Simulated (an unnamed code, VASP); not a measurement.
# ScTlP2: results and run times by method

The system is a crystal of composition ScTlP2. A relaxation of cell and atoms at the r²SCAN+rVV10 level (4 atoms, 6×6×6 k mesh) needed 2.8 min in the unnamed code, on 2 threads of an Intel Xeon at 2.5 GHz (Skylake/Cascade Lake).

Starting cell: 4 atoms, space group R-3m, edges of 7.661 Å, angles of 30.6°, 25.78 Å³ per atom. Relaxation of cell and atoms, computed with the unnamed code. Settings: plane waves to 500 eV with PAW; a 6×6×6 k mesh; no spin polarisation. r²SCAN+rVV10 took 2.8 min on 2 threads of an Intel Xeon at 2.5 GHz (Skylake/Cascade Lake). Result: relaxed volume 26.38 Å³/atom, no gap.

The cell is the same as at the start above. Single point with forces and stress, run with VASP 6.6.1. Settings: plane waves to 500 eV with PAW (P, Sc_sv, Tl_d); a 6×6×6 k mesh; no spin polarisation; PBEsol. Result: no gap, pressure 0.0 GPa, largest force 0.039 eV/Å.

The r²SCAN+rVV10 run was launched with `dft run input.yaml --threads 2 --pin off --max-ram 2211MiB --backend cpu --events-out ev --progress --plain --runs-dir out`.

Each time is the wall time of a single run on a shared host, where other jobs can slow it. The unnamed code was a development build of December 2026, and later builds may differ in speed. The results hold for the settings shown, and need not be converged.
